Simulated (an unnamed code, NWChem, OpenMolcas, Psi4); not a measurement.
# The cost of calculations on C4H10S

C4H10S (SMILES CC(C)CS) has 15 atoms, and is taken here as neutral and with spin multiplicity 1. A run at the CCSD(T)/def2-TZVPP level (306 basis functions) needed 17 s in the unnamed code, on one NVIDIA H100 GPU and 2 threads of an AMD EPYC 7R13 (Zen 3).

Neighbour distances: C–S 1.81 Å, C–C 1.52 Å, S–H 1.34 Å, C–H 1.09 to 1.10 Å. Single points, computed with the unnamed code. Hardware for each run: one NVIDIA H100 GPU and 2 threads of an AMD EPYC 7R13 (Zen 3).

| Method | Basis | Energy (hartree) | Correlation energy (hartree) | HOMO–LUMO gap (eV) | Dipole (D) | Wall time | Notes |
| --- | --- | --- | --- | --- | --- | --- | --- |
| PBE-D4 | def2-TZVPP (306 functions) | −556.32180 | – | 5.14 | 1.59 | 24 s | also forces |
| r²SCAN-D4 | def2-TZVPP (306 functions) | −556.58674 | – | 5.79 | 1.68 | 19 s | also forces |
| PBE0-D4 | def2-TZVPP (306 functions) | −556.38651 | – | 7.29 | – | 17 s |  |
| ωB97M-V | def2-TZVPP (306 functions) | −556.59291 | – | 11.20 | 1.57 | 11 s | also forces |
| ωB97X-V | def2-TZVPP (306 functions) | −556.61188 | – | 11.68 | – | 7.0 s |  |
| B2PLYP | def2-TZVPP (306 functions) | −556.42884 | – | – | – | 15 s | 9 frozen orbitals |
| MP2 | def2-QZVPP (598 functions) | −555.86729 | −0.94993 | – | – | 11 s | 9 frozen orbitals |
| CCSD(T) | def2-TZVPP (306 functions) | −555.89021 | −0.99175 | – | – | 17 s | 9 frozen orbitals |

No ratio to PBE-D4/def2-TZVPP is drawn for the higher levels, because of different settings or a GPU on a shared host. A busy host probably lengthened these runs.

Another geometry was used too. Neighbour distances: C–S 1.82 Å, C–C 1.52 Å, S–H 1.34 Å, C–H 1.09 to 1.10 Å. Single points, computed with Psi4 1.11. Settings: 6-31G* (94 functions).

| Method | Energy (hartree) | Correlation energy (hartree) | HOMO–LUMO gap (eV) | Dipole (D) | Hardware | Notes |
| --- | --- | --- | --- | --- | --- | --- |
| PBE | −556.20382 | – | 5.37 | 1.73 | 1 thread, Intel Xeon at 2.7 GHz |  |
| TPSS | −556.66517 | – | 5.69 | 1.74 | 1 thread, Intel Xeon Platinum 8375C (Ice Lake) |  |
| HF | −554.80096 | – | 14.37 | 1.74 | 1 thread, Intel Xeon 6975P-C (Granite Rapids) |  |
| ωB97X | −556.57271 | – | 12.31 | 1.74 | 1 thread, Intel Xeon Platinum 8375C (Ice Lake) |  |
| B2PLYP | −556.25105 | – | – | – | 1 thread, AMD EPYC 9R45 (Zen 5) | 9 frozen orbitals; density fitting for correlation |
| MP2 | −555.44543 | −0.64446 | – | – | 1 thread, Intel Xeon 6975P-C (Granite Rapids) | 9 frozen orbitals |
| MP3 | −555.50109 | −0.70013 | – | – | 1 thread, AMD EPYC 9R45 (Zen 5) | 9 frozen orbitals |
| CCSD(T) | −555.53340 | −0.73244 | – | – | 1 thread, Intel Xeon Platinum 8259CL (Cascade Lake) | 9 frozen orbitals |

No ratio to PBE is drawn for the higher levels, since the runs differ in hardware and settings. MP2 gives 88 % of the correlation energy of CCSD(T).

The geometry is the same as just above. Single points, computed with OpenMolcas 26.06. Settings: 6-31G* (94 functions). Hardware for each run: 1 thread of an Arm Neoverse V1.

| Method | Energy (hartree) | Correlation energy (hartree) | HOMO–LUMO gap (eV) | Dipole (D) | Notes |
| --- | --- | --- | --- | --- | --- |
| PBE | −556.20383 | – | 5.37 | 1.73 | also forces |
| r²SCAN | −556.47715 | – | 5.91 | 1.78 | also forces |
| HF | −554.80096 | – | 14.37 | 1.74 | also forces |
| B3LYP | −556.63353 | – | 7.17 | 1.69 | also forces |
| B2PLYP | −556.25113 | – | – | – | 9 frozen orbitals |
| MP2 | −555.44543 | −0.64446 | – | – | 9 frozen orbitals |

The geometry is the same as just above. Single points, run with NWChem 7.3.0. Settings: 6-31G* (94 functions).

| Method | Energy (hartree) | Correlation energy (hartree) | HOMO–LUMO gap (eV) | Dipole (D) | Hardware | Notes |
| --- | --- | --- | --- | --- | --- | --- |
| PBE | −556.20383 | – | 5.37 | 1.73 | 1 thread, Intel Xeon 6975P-C (Granite Rapids) | also forces |
| r²SCAN | −556.47716 | – | 5.91 | 1.78 | 1 thread, Intel Xeon Platinum 8259CL (Cascade Lake) | also forces |
| HF | −554.80096 | – | 14.38 | 1.74 | 1 thread, AMD EPYC 9R45 (Zen 5) | also forces |
| B3LYP | −556.63353 | – | 7.17 | 1.69 | 1 thread, Intel Xeon Platinum 8259CL (Cascade Lake) | also forces |
| B2PLYP | −556.25113 | – | – | – | 1 thread, Intel Xeon Platinum 8488C (Sapphire Rapids) | 9 frozen orbitals |
| MP2 | −555.44543 | −0.64446 | – | – | 1 thread, AMD EPYC 9R45 (Zen 5) | 9 frozen orbitals; also forces |
| CCSD(T) | −555.53340 | −0.73244 | – | – | 1 thread, Intel Xeon 6975P-C (Granite Rapids) | 9 frozen orbitals |

MP2 gives 88 % of the correlation energy of CCSD(T).

The CCSD(T)/def2-TZVPP run was launched with `dft run in.yaml --threads 2 --pin off --events-out ev --progress --plain --max-ram 32768MiB --backend cuda --devices 0, --max-vram 18GiB`.

Times are wall-clock times, each measured once on a shared host, where other jobs can slow it. Other jobs may have used the GPU too. The unnamed code was a development build of December 2026, and later builds may differ in speed. Unless noted, its times include a search for a lower state from other starts. The results hold for the settings shown, and need not be converged.
